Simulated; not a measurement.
# Timings for Be9H26O9: PBE, PBE0 and more

Be9H26O9 has 44 atoms, and is taken here with a charge of +1 and with spin multiplicity 2. A run at the PBE0-D4/def2-TZVP level (606 basis functions) needed 11 s, on one NVIDIA H100 GPU and 2 threads of an AMD EPYC 7R13 (Zen 3). Every run below took under a minute.

Neighbour distances include: Be–O 1.57 to 1.93 Å, Be–Be 2.33 to 2.34 Å, O–H 0.96 to 0.98 Å, Be–H 1.35 to 1.58 Å. No bond of normal length joins its 5 pieces, which come within 1.97 Å. Single points, computed with an electronic-structure code. Settings: def2-TZVP (606 functions); unrestricted; no search from other starts; density fitting. Each run used one NVIDIA H100 GPU and 2 threads of an AMD EPYC 7R13 (Zen 3).
- LDA (started from an earlier run): 6.5 s; energy −819.20479 hartree
- PBE-D4 (started from an earlier run): 6.5 s; energy −825.08342 hartree
- PBE0-D4: 11 s; energy −825.14297 hartree

No ratio to PBE-D4 is drawn for PBE0-D4, since the runs differ in settings.

The PBE0-D4 run was launched with `dft run in.yaml --threads 2 --pin off --events-out ev --progress --plain --max-ram 22528MiB --backend cuda --devices 0, --max-vram 18GiB`.

Times are wall-clock times, each measured once on a shared host, where other jobs can slow it. Other jobs may have used the GPU too. The program was a development build of December 2026, and later builds may differ in speed. Results belong to these settings; their convergence is not shown here.
